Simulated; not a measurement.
The cost of calculations on C7H8Cl

C7H8Cl (SMILES ClCC1C=CC=C[CH+]1) has 16 atoms, and is taken here with a charge of +1 and with spin multiplicity 1. A run at the r²SCAN-D4/def2-SVP level (156 basis functions) needed 2.7 s, on 4 threads of an Arm Neoverse V1. Every run below took under ten seconds.

Neighbour distances: C–Cl 1.78 Å, C–C 1.37 to 1.56 Å, C–H 1.08 to 1.11 Å. Single points, run with an electronic-structure code. Each run used 4 threads of an Arm Neoverse V1.

Method     Basis                     Energy (hartree)  Wall time  Notes
r²SCAN-D4  def2-SVP (156 functions)  −730.91838        2.7 s      no search from other starts
HF         STO-3G (52 functions)     −720.82428        0.26 s

No ratio is drawn from the two times, since the runs differ in settings.

The r²SCAN-D4/def2-SVP run was launched with:
    dft run input.yaml --threads 4 --pin off --max-ram 7830MiB --events-out events.jsonl --progress --plain --runs-dir runs

Times are wall-clock times, each measured once on a host shared with other jobs, which makes it rough. The program was a development build of December 2026, and later builds may differ in speed. Unless noted, its times include a search for a lower state from other starts. Results belong to these settings; their convergence is not shown here.
